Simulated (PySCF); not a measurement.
# What LDA and B3LYP cost for BSi3H9O2

BSi3H9O2 (SMILES OB(O)[SiH]([SiH3])[SiH3]) has 15 atoms, and is taken here as neutral and with spin multiplicity 1. An NMR calculation at the B3LYP/def2-SVPD level (210 basis functions) finished in 47 s in PySCF, on 1 thread of an Intel Xeon Platinum 8259CL (Cascade Lake). Every run below took under a minute.

Neighbour distances include: Si–Si 2.33 Å, B–Si 1.96 Å, B–O 1.35 to 1.36 Å, Si–H 1.47 to 1.48 Å. NMR calculations, run with PySCF 2.14.0 (with in-house routines). Settings: density fitting. Hardware for each run: 1 thread of an Intel Xeon Platinum 8259CL (Cascade Lake).

| Method | Basis | Mean H shielding (ppm) | HOMO–LUMO gap (eV) | Wall time | Notes |
| --- | --- | --- | --- | --- | --- |
| LDA | pcSseg-1 (168 functions) | 27.43 | 5.57 | 40 s | also field gradients |
| B3LYP | def2-SVPD (210 functions) | 28.40 | 7.02 | 47 s | also field gradients |
| PBE0 | cc-pVDZ (141 functions) | 28.04 | 7.82 | 25 s | continuum solvent, acetone |

No ratio to LDA/pcSseg-1 is drawn for B3LYP/def2-SVPD or PBE0/cc-pVDZ, since the runs differ in settings.

Times are wall-clock times, each measured once on a host shared with other jobs, which makes it rough. The results hold for the settings shown, and need not be converged.
